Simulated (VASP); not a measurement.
# The cost of calculations on NbH

The system is a crystal of composition NbH. A relaxation of cell and atoms at the r²SCAN level (2 atoms, 20×20×20 k mesh) took 25 min in VASP, with 1 MPI rank on an Intel Xeon.

Starting cell: 2 atoms, space group I4/mmm, edges of 3.017 Å, angles of 115.6°, 115.6° and 97.7°, 10.25 Å³ per atom. Relaxations of cell and atoms, run with VASP 6.6.1. Settings: no spin polarisation.
- PBE (plane waves to 500 eV with PAW (H, Nb_sv); 18×18×18 mesh): 6.0 min with 1 MPI rank on an Intel Xeon Platinum 8375C (Ice Lake); relaxed volume 10.12 Å³/atom, no gap
- r²SCAN (plane waves to 600 eV with PAW (H, Nb_sv); 20×20×20 mesh): 25 min with 1 MPI rank on an Intel Xeon; relaxed volume 10.06 Å³/atom, no gap

No ratio is drawn from the two times, since the runs differ in hardware and settings. The time of r²SCAN includes a first step with PBE, which took 85 s. A busy host probably lengthened the run of PBE.

Each step of the r²SCAN run was launched with `mpirun -np 1 vasp_std > vasp.out`.

Times are wall-clock times, each measured once on a host shared with other jobs, which makes it rough. The results hold for the settings shown, and need not be converged.
